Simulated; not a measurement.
# What HF and r²SCAN cost for C5H4N4

C5H4N4 (SMILES Cc1cnnnc1C#N) has 13 atoms, and is taken here as neutral and with spin multiplicity 1. A run at the r²SCAN-D4/def2-SVP level (146 basis functions) finished in 2.0 s, on 4 threads of an Arm Neoverse V2.

Neighbour distances: N–N 1.28 to 1.29 Å, C–N 1.14 to 1.34 Å, C–C 1.39 to 1.48 Å, C–H 1.08 to 1.09 Å. Single points, computed with an electronic-structure code. Hardware for each run: 4 threads of an Arm Neoverse V2.
- r²SCAN-D4 (def2-SVP, 146 functions; no search from other starts): 2.0 s; energy −411.30922 hartree
- HF (STO-3G, 49 functions): 0.20 s; energy −404.20514 hartree

No cost ratio is given, since the runs differ in settings.

The r²SCAN-D4/def2-SVP run was launched with `dft run input.yaml --threads 4 --pin off --max-ram 7830MiB --events-out events.jsonl --progress --plain --runs-dir runs`.

Each time is the wall time of a single run on a shared host, where other jobs can slow it. The times of the program are those of a development build of December 2026. Unless noted, its times include a search for a lower state from other starts. The results hold for the settings shown, and need not be converged.
